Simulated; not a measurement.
# C2H2N2Si at 2 levels of theory: results, times and hardware

C2H2N2Si (SMILES C#CN[Si]#N) has 7 atoms, and is taken here as neutral and with spin multiplicity 1. A run at the r²SCAN-D4/def2-SVP level (84 basis functions) needed 1.3 s, on 2 threads of an Arm Neoverse V2. Every run below took under ten seconds.

Neighbour distances include: Si–N 1.56 to 1.71 Å, C–N 1.35 Å, C–C 1.20 Å, N–H 1.02 Å. Single points, computed with an electronic-structure code. Each one ran with 2 threads of an Arm Neoverse V2.

| Method | Basis | Energy (hartree) | HOMO–LUMO gap (eV) | Wall time | Notes |
| --- | --- | --- | --- | --- | --- |
| r²SCAN-D4 | def2-SVP (84 functions) | −475.85462 | 2.97 | 1.3 s | no search from other starts |
| HF | STO-3G (31 functions) | −468.78178 | – | 0.10 s |  |

No cost ratio is given, since the runs differ in settings.

The r²SCAN-D4/def2-SVP run was launched with `dft run input.yaml --threads 2 --pin off --max-ram 5220MiB --events-out events.jsonl --progress --plain --runs-dir runs`.

Times are wall-clock times, each measured once on a shared host, where other jobs can slow it. The times of the program are those of a development build of December 2026. Unless noted, its times include a search for a lower state from other starts. The results hold for the settings shown, and need not be converged.
